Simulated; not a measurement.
# Timings for CH7NSeSi: PBE, CCSD(T) and more

CH7NSeSi (SMILES C[SiH](N)[SeH]) has 11 atoms, and is taken here as neutral and with spin multiplicity 1. A run at the CCSD(T)/def2-TZVPP level (250 basis functions) finished in 2.7 min, on 4 threads of an Arm Neoverse V2. Every run below took under five minutes.

Neighbour distances include: Si–Se 2.29 Å, Si–N 1.71 Å, Si–C 1.86 Å, Se–H 1.47 Å. Single points, computed with an electronic-structure code. Each run used 4 threads of an Arm Neoverse V2.

| Method | Basis | Energy (hartree) | Correlation energy (hartree) | HOMO–LUMO gap (eV) | Dipole (D) | Wall time | Notes |
| --- | --- | --- | --- | --- | --- | --- | --- |
| PBE-D4 | def2-TZVPP (250 functions) | −2787.60627 | – | 5.02 | 1.99 | 2.3 s | also forces |
| r²SCAN-D4 | def2-TZVPP (250 functions) | −2788.14923 | – | 5.62 | 2.07 | 4.3 s | also forces |
| B3LYP-D4 | def2-TZVPP (250 functions) | −2788.31810 | – | 6.53 | 2.04 | 4.8 s | also forces |
| PBE0-D4 | def2-TZVPP (250 functions) | −2787.72692 | – | 7.04 | – | 3.1 s |  |
| ωB97X-V | def2-TZVPP (250 functions) | −2787.94553 | – | 11.36 | – | 8.0 s |  |
| B2PLYP | def2-TZVPP (250 functions) | −2787.65558 | – | – | – | 5.5 s | 16 frozen orbitals |
| MP2 | def2-QZVPP (483 functions) | −2786.49401 | −1.13534 | – | – | 23 s | 16 frozen orbitals |
| CCSD(T) | def2-TZVPP (250 functions) | −2786.16405 | −0.86680 | – | – | 2.7 min | 16 frozen orbitals |

At the same numerical settings on the same kind of machine, r²SCAN-D4/def2-TZVPP took about 1.9 times as long as PBE-D4/def2-TZVPP, and B3LYP-D4/def2-TZVPP about 2.1 times. No ratio to PBE-D4/def2-TZVPP is drawn for the other higher levels, since the runs differ in settings.

The CCSD(T)/def2-TZVPP run was launched with `dft run in.yaml --threads 4 --pin off --events-out ev --progress --plain --max-ram 10444MiB`.

Each time is the wall time of a single run on a host shared with other jobs, which makes it rough. The program was a development build of December 2026, and later builds may differ in speed. Unless noted, its times include a search for a lower state from other starts. The results hold for the settings shown, and need not be converged.
